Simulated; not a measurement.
What HF and PBE0 cost for AlSiH5OF2

AlSiH5OF2 has 10 atoms, and is taken here as neutral and with spin multiplicity 1. A geometry optimisation at the PBE0/6-31G* level (93 basis functions) needed 39 s, on 2 threads of an Arm Neoverse V2.

Neighbour distances at the start: Al–F 1.64 to 1.65 Å, Al–O 1.80 Å, Si–H 1.46 to 1.49 Å, O–H 0.96 Å. No bond of normal length joins AlHOF2 and SiH4, which come within 2.28 Å. Geometry optimisation, run with an electronic-structure code. Settings: 6-31G* (93 functions). PBE0 took 39 s on 2 threads of an Arm Neoverse V2. Result: energy −809.46759 hartree, dipole 2.47 D.

Neighbour distances at the start: Al–F 1.63 Å, Al–O 1.73 Å, Si–H 1.47 Å, O–H 0.95 Å. No bond of normal length joins AlHOF2 and SiH4, which come within 2.06 Å. Geometry optimisation, computed with an electronic-structure code. Settings: 6-31G* (93 functions). HF took 65 s on 1 thread of an Arm Neoverse V1. Result: energy −807.66466 hartree, dipole 2.53 D.

The PBE0 run was launched with:
    dft run input.yaml --threads 2 --pin off --max-ram 3072MiB --backend cpu --events-out ev --progress --plain --runs-dir out

Each time is the wall time of a single run on a host shared with other jobs, which makes it rough. The times of the program are those of a development build of December 2026. Unless noted, its times include a search for a lower state from other starts. Results belong to these settings; their convergence is not shown here.
